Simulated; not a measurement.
# How long does r²SCAN take for La2Zr6O15?

The system is a periodic cell of composition La2Zr6O15. A relaxation of cell and atoms at the r²SCAN level (23 atoms, 2×4×4 k mesh) finished in 5.2 min, on 8 threads of an Intel Xeon 6975P-C (Granite Rapids).

Starting cell: 23 atoms, space group P1, edges of 10.249, 5.182 and 5.308 Å, angles of 90°, 99.6° and 90°, 12.09 Å³ per atom. Relaxations of cell and atoms, run with an electronic-structure code. Settings: a 2×4×4 k mesh; no spin polarisation.
- PBE (plane waves to 420 eV with PAW (an earlier set)): 6.2 min on 8 threads of an Intel Xeon Platinum 8559C (Emerald Rapids); relaxed volume 14.05 Å³/atom, gap 3.96 eV
- PBEsol (plane waves to 420 eV with PAW (an earlier set)): 3.6 min on 8 threads of an Intel Xeon Platinum 8559C (Emerald Rapids); relaxed volume 12.75 Å³/atom, gap 2.99 eV
- r²SCAN (plane waves to 500 eV with PAW (an earlier set)): 5.2 min on 8 threads of an Intel Xeon 6975P-C (Granite Rapids); relaxed volume 12.97 Å³/atom, gap 3.43 eV

No ratio to PBE is drawn for r²SCAN, since the runs differ in hardware and settings.

The r²SCAN run was launched with `dft run input.yaml --threads 8 --pin off --max-ram 24576MiB --backend cpu --events-out ev --progress --plain --runs-dir out`.

Times are wall-clock times, each measured once on a host shared with other jobs, which makes it rough. The times of the program are those of a development build of December 2026. Gaps are read on the k mesh, which can miss the band edges. Results belong to these settings; their convergence is not shown here.
